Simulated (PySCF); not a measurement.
# C6H6O3: results and run times by method

C6H6O3 (SMILES COc1occc1C=O) has 15 atoms, and is taken here as neutral and with spin multiplicity 1. A run at the B3LYP/def2-SVP level (156 basis functions) finished in 9.9 s in PySCF, on 1 thread of an Intel Xeon Platinum 8488C (Sapphire Rapids).

Neighbour distances: C–O 1.21 to 1.42 Å, C–C 1.35 to 1.44 Å, C–H 1.07 to 1.11 Å. NMR calculation, run with PySCF 2.14.0 (with in-house routines). Settings: pcSseg-1 (183 functions); density fitting; continuum solvent, benzene. B97-2 took 24 s on 1 thread of an Intel Xeon Platinum 8488C (Sapphire Rapids). Result: mean C shielding 58.6 ppm, mean H shielding 25.62 ppm, HOMO–LUMO gap 5.22 eV.

The geometry is the same as above. Single point, run with PySCF 2.14.0 (with in-house routines). Settings: def2-SVP (156 functions); density fitting; continuum solvent, benzene. B3LYP took 9.9 s on 1 thread of an Intel Xeon Platinum 8488C (Sapphire Rapids). Result: energy −457.54142 hartree, HOMO–LUMO gap 5.14 eV, dipole 5.72 D.

Each time is the wall time of a single run on a shared host, where other jobs can slow it. Results belong to these settings; their convergence is not shown here.
